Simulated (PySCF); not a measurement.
# The cost of calculations on C10H10O

C10H10O (SMILES O=C1CCCc2ccccc21) has 21 atoms, and is taken here as neutral and with spin multiplicity 1. An NMR calculation at the PBE0/pcSseg-1 level (237 basis functions) needed 36 s in PySCF, on 2 threads of an Intel Xeon Platinum 8488C (Sapphire Rapids). Every run below took under five minutes.

Neighbour distances: C–O 1.21 Å, C–C 1.39 to 1.52 Å, C–H 1.09 to 1.11 Å. NMR calculations, run with PySCF 2.14.0 (with in-house routines). Settings: density fitting. Each one ran with 2 threads of an Intel Xeon Platinum 8488C (Sapphire Rapids).

| Method | Basis | Mean C shielding (ppm) | Mean H shielding (ppm) | HOMO–LUMO gap (eV) | Wall time | Notes |
| --- | --- | --- | --- | --- | --- | --- |
| PBE0 | pcSseg-1 (237 functions) | 72.3 | 26.75 | 5.58 | 36 s | also field gradients and fields on a grid |
| mPW1PW91 | pcSseg-2 (536 functions) | 67.2 | 26.66 | 5.54 | 2.1 min |  |

No cost ratio is given, since the runs differ in settings.

Each time is the wall time of a single run on a shared host, where other jobs can slow it. Results belong to these settings; their convergence is not shown here.
